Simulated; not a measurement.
# How long does CCSD(T) take for C7H14O?

C7H14O (SMILES CCCCC(=O)CC) has 22 atoms, and is taken here as neutral and with spin multiplicity 1. A run at the CCSD(T)/def2-TZVPP level (444 basis functions) needed 36 s, on one NVIDIA H100 GPU and 2 threads of an AMD EPYC 7R13 (Zen 3). Every run below took under a minute.

Neighbour distances: C–O 1.21 Å, C–C 1.51 to 1.53 Å, C–H 1.09 to 1.10 Å. Single points, run with an electronic-structure code. Each run used one NVIDIA H100 GPU and 2 threads of an AMD EPYC 7R13 (Zen 3).

| Method | Basis | Energy (hartree) | Correlation energy (hartree) | HOMO–LUMO gap (eV) | Dipole (D) | Wall time | Notes |
| --- | --- | --- | --- | --- | --- | --- | --- |
| LDA | def2-TZVPP (444 functions) | −347.39164 | – | 3.76 | – | 3.2 s |  |
| revPBE-D4 | def2-TZVPP (444 functions) | −350.48155 | – | 3.89 | – | 3.2 s |  |
| B97M-V | def2-TZVPP (444 functions) | −350.52738 | – | 4.67 | – | 3.8 s |  |
| r²SCAN-D4 | def2-TZVPP (444 functions) | −350.33193 | – | 4.39 | 2.79 | 3.3 s | also forces |
| CAM-B3LYP-D4 | def2-TZVPP (444 functions) | −350.36685 | – | 9.24 | – | 4.5 s |  |
| HSE06-D4 | def2-TZVPP (444 functions) | −350.10931 | – | 5.78 | – | 6.0 s |  |
| PBE0-D4 | def2-TZVPP (444 functions) | −350.13126 | – | 6.58 | – | 2.8 s |  |
| B2PLYP | def2-TZVPP (444 functions) | −350.22444 | – | – | – | 4.2 s | 8 frozen orbitals |
| MP2 | def2-QZVPP (876 functions) | −349.77824 | −1.53015 | – | – | 15 s | 8 frozen orbitals |
| RPA@PBE | def2-TZVPP (444 functions) | −350.52229 | −2.36999 | – | – | 3.9 s | 8 frozen orbitals |
| CCSD(T) | def2-TZVPP (444 functions) | −349.80078 | −1.56890 | – | – | 36 s | 8 frozen orbitals |

No ratio to LDA/def2-TZVPP is drawn for the higher levels, because of different settings or a GPU on a shared host.

The CCSD(T)/def2-TZVPP run was launched with `dft run in.yaml --threads 2 --pin off --events-out ev --progress --plain --max-ram 22528MiB --backend cuda --devices 0, --max-vram 18GiB`.

Times are wall-clock times, each measured once on a shared host, where other jobs can slow it. Other jobs may have used the GPU too. The program was a development build of December 2026, and later builds may differ in speed. Unless noted, its times include a search for a lower state from other starts. The results hold for the settings shown, and need not be converged.
